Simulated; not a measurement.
# Timings for Si64C63F: PBE, HSE06 and more

The system is a supercell of composition Si64C63F with a charge of −1 per cell. A run at the HSE06 level (128 atoms, 1×1×1 shifted k mesh) needed 73 s, on one NVIDIA H100 GPU and 4 threads of an AMD EPYC 7R13 (Zen 3), building on an earlier run.

Cell: 128 atoms, edges of 12.388 Å, angles of 60°, 10.50 Å³ per atom. Single points with forces, run with an electronic-structure code. Settings: spin-polarised; total moment held. Each run used one NVIDIA H100 GPU and 4 threads of an AMD EPYC 7R13 (Zen 3).
- PBE (plane waves to 420 eV with PAW (an earlier set); 2×2×2 shifted mesh; started from an earlier run; also populations, field gradients and analysis of states): 29 s; no gap, largest force 0.264 eV/Å, net moment 2.00 μB
- r²SCAN (plane waves to 500 eV with PAW (an earlier set); 2×2×2 shifted mesh): 13 s; no gap, largest force 0.707 eV/Å, net moment 2.00 μB
- HSE06 (plane waves to 420 eV with PAW (an earlier set); 1×1×1 shifted mesh; started from an earlier run; also populations, field gradients and analysis of states): 73 s; gap 0.32 eV, largest force 0.384 eV/Å, net moment 2.00 μB

No ratio to PBE is drawn for r²SCAN or HSE06, since the runs differ in settings. At one k point in this cell, the results of HSE06 may be off.

Times are wall-clock times, each measured once on a host shared with other jobs, which makes it rough. Other jobs may have used the GPU too. The program was a development build of December 2026, and later builds may differ in speed. With spin, its times can include a search for a lower state. Gaps lie between the cell's highest filled and lowest empty level on the k mesh. Results belong to these settings; their convergence is not shown here.
